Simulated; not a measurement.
C4H16GaN3Si: results and run times by method

C4H16GaN3Si has 25 atoms, and is taken here as neutral and with spin multiplicity 1. A run at the CCSD(T)/def2-TZVPP level needed 77 s, on one NVIDIA H100 GPU and 4 threads of an AMD EPYC 7R13 (Zen 3). Every run below took under five minutes.

Neighbour distances include: Ga–N 1.82 to 1.84 Å, Si–N 1.73 Å, C–N 1.44 Å, Si–H 1.49 to 1.50 Å. Single points, computed with an electronic-structure code. Settings: def2-TZVPP. Hardware for each run: one NVIDIA H100 GPU and 4 threads of an AMD EPYC 7R13 (Zen 3).

Method     Energy (hartree)  Dipole (D)  Wall time  Notes
LDA        −2533.77890       1.36        5.2 s      also forces
PBE-D4     −2539.98715       1.36        6.0 s      also forces
B97M-V     −2540.37308       1.46        4.5 s      also forces
r²SCAN-D4  −2540.61827       1.37        3.5 s      also forces
B3LYP-D4   −2540.96594       1.31        5.5 s      also forces
PBE0-D4    −2540.09474       1.32        3.7 s      also forces
ωB97M-V    −2540.55334       1.32        5.0 s      also forces
B2PLYP     −2540.07247       –           5.3 s
MP2        −2538.20129       –           6.5 s
CCSD(T)    −2538.34755       –           77 s

No ratio to PBE-D4 is drawn for the higher levels, because of different settings or a GPU on a shared host.

Times are wall-clock times, each measured once on a host shared with other jobs, which makes it rough. Other jobs may have used the GPU too. The program was a development build of December 2026, and later builds may differ in speed. Unless noted, its times include a search for a lower state from other starts. Results belong to these settings; their convergence is not shown here.
